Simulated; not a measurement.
[The picture that belongs here is missing.]

System: the U⁴⁵⁺ ion, configuration [Kr] 4d10 5s1 (high spin). All numbers are computed, not measured: scalar-relativistic Kohn-Sham, BLYP, spin-polarised, spherical densities, finite nucleus (the in-house radial solver).

```
Z 92
configuration [Kr] 4d10 5s1 5p0 6s0 4f0
relativity scalar-relativistic
functional b88,lyp
spin polarised
nucleus finite rms 5.8571 fm
c 137.035999084
```

Launched within a batch that task.json describes:
```bash
python run_ks.py task.json out
```

The plot shows the reduced density gradient s and the kinetic indicator α = (τ − τW)/τunif, the ingredients of GGAs and meta-GGAs.

Describe it and give its main numbers.

s starts near 1.29 at the inner end, has maxima between the shells at r = 0.011 bohr (0.75), 0.060 bohr (0.47) and 0.17 bohr (0.60), and grows in the tail, to 6.6 at 0.85 bohr (off the top of the plot). α peaks at r = 0.019 bohr (1.4), 0.078 bohr (1.3), 0.21 bohr (1.8) and 0.60 bohr (1.8), where shells overlap, and is small where one s orbital dominates.

Run time: the run behind this took 0.22 s of wall time on one thread of Arm Neoverse V2. The host was shared, so the time is rough.
